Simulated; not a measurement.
Timings for CH7N2OSc: HF and r²SCAN

CH7N2OSc has 12 atoms, and is taken here as neutral and with spin multiplicity 1. A run at the r²SCAN-D4/def2-SVP level (122 basis functions) took 2.6 s, on 2 threads of an Arm Neoverse V2. Every run below took under ten seconds.

Neighbour distances include: Sc–O 2.08 Å, Sc–N 2.08 Å, C–O 1.40 Å, N–N 1.28 Å. Single points, computed with an electronic-structure code. Hardware for each run: 2 threads of an Arm Neoverse V2.

Method     Basis                     Energy (hartree)  HOMO–LUMO gap (eV)  Wall time  Notes
r²SCAN-D4  def2-SVP (122 functions)  −987.24579        3.40                2.6 s      no search from other starts
HF         STO-3G (45 functions)     −974.93271        –                   0.24 s

No ratio is drawn from the two times, since the runs differ in settings.

The r²SCAN-D4/def2-SVP run was launched with:
    dft run input.yaml --threads 2 --pin off --max-ram 5220MiB --events-out events.jsonl --progress --plain --runs-dir runs

Each time is the wall time of a single run on a host shared with other jobs, which makes it rough. The times of the program are those of a development build of December 2026. Unless noted, its times include a search for a lower state from other starts. The results hold for the settings shown, and need not be converged.
